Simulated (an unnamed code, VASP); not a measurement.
What HSE06 cost for Ba4Mg4S4O4

The system is an interface cell of composition Ba4Mg4S4O4. A run at the HSE06 level (16 atoms, 6×6×1 k mesh) finished in 22 s in the unnamed code, on one NVIDIA H100 GPU and 2 threads of an AMD EPYC 7R13 (Zen 3).

Cell: 16 atoms, edges of 3.698, 3.698 and 22.062 Å, angles of 90°. Single points, computed with the unnamed code. Settings: no spin polarisation. Hardware for each run: one NVIDIA H100 GPU and 2 threads of an AMD EPYC 7R13 (Zen 3).

Method  Basis                         k mesh  Gap (eV)  Largest force (eV/Å)  Wall time  Notes
r²SCAN  PAW (an earlier set), 500 eV  8×8×2   1.11      0.114                 8.5 s      also forces
HSE06   PAW (an earlier set), 420 eV  6×6×1   1.67      –                     22 s

No cost ratio is given, since the runs differ in settings.

The cell is the same as above. Single points with forces and stress, computed with VASP 6.6.1. Settings: an 8×8×2 k mesh; no spin polarisation.

Method  Basis                          Gap (eV)  Largest force (eV/Å)  Hardware
PBE     PAW (Ba_sv, Mg, O, S), 520 eV  0.78      0.155                 1 MPI rank, AMD EPYC (Zen 5)
r²SCAN  PAW (Ba_sv, Mg, O, S), 580 eV  1.03      0.261                 1 MPI rank, Intel Xeon

Each step of the r²SCAN (VASP) run was launched with:
    mpirun -np 1 vasp_std > vasp.out

Each time is the wall time of a single run on a host shared with other jobs, which makes it rough. Other jobs may have used the GPU too. The times of the unnamed code are those of a development build of December 2026. Gaps lie between the cell's highest filled and lowest empty level on the k mesh. The results hold for the settings shown, and need not be converged.
